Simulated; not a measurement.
Timings for K3Cl4: PBE, CCSD(T) and more

K3Cl4 has 7 atoms, and is taken here with a charge of −1 and with spin multiplicity 1. A run at the CCSD(T)/def2-SVPD level (189 basis functions) finished in 1.8 min, on 4 threads of an Arm Neoverse V1, building on an earlier run.

Neighbour distances: K–K 3.94 Å, K–Cl 2.98 to 3.04 Å. Single points, run with an electronic-structure code. Settings: no search from other starts. Each run used 4 threads of an Arm Neoverse V1.

Method        Basis                       Energy (hartree)  Correlation energy (hartree)  HOMO–LUMO gap (eV)  Wall time  Notes
BLYP-D4       def2-TZVPD (292 functions)  −3641.11330       –                             3.99                10 s       started from an earlier run
PBE-D4        def2-TZVPD (292 functions)  −3639.71649       –                             4.10                9.5 s      started from an earlier run; also forces
r²SCAN-D4     def2-TZVPD (292 functions)  −3640.90338       –                             4.86                17 s       started from an earlier run
HF            STO-3G (75 functions)       −3598.05018       –                             12.76               0.45 s
BHLYP-D4      def2-TZVPD (292 functions)  −3641.17799       –                             7.21                18 s       started from an earlier run
CAM-B3LYP-D4  def2-TZVPD (292 functions)  −3641.27075       –                             7.47                17 s       started from an earlier run
PBE0-D4       def2-TZVPD (292 functions)  −3640.01247       –                             5.80                17 s       started from an earlier run
MP2           def2-TZVPD (292 functions)  −3637.28633       −1.28548                      –                   11 s       35 frozen orbitals; started from an earlier run
CCSD(T)       def2-SVPD (189 functions)   −3636.05552       −0.85920                      –                   1.8 min    35 frozen orbitals; started from an earlier run

No ratio to PBE-D4/def2-TZVPD is drawn for the higher levels, since the runs differ in settings.

The CCSD(T)/def2-SVPD run was launched with:
    dft run in.yaml --threads 4 --pin off --events-out ev --progress --plain --max-ram 4787MiB

Each time is the wall time of a single run on a host shared with other jobs, which makes it rough. The program was a development build of December 2026, and later builds may differ in speed. Results belong to these settings; their convergence is not shown here.
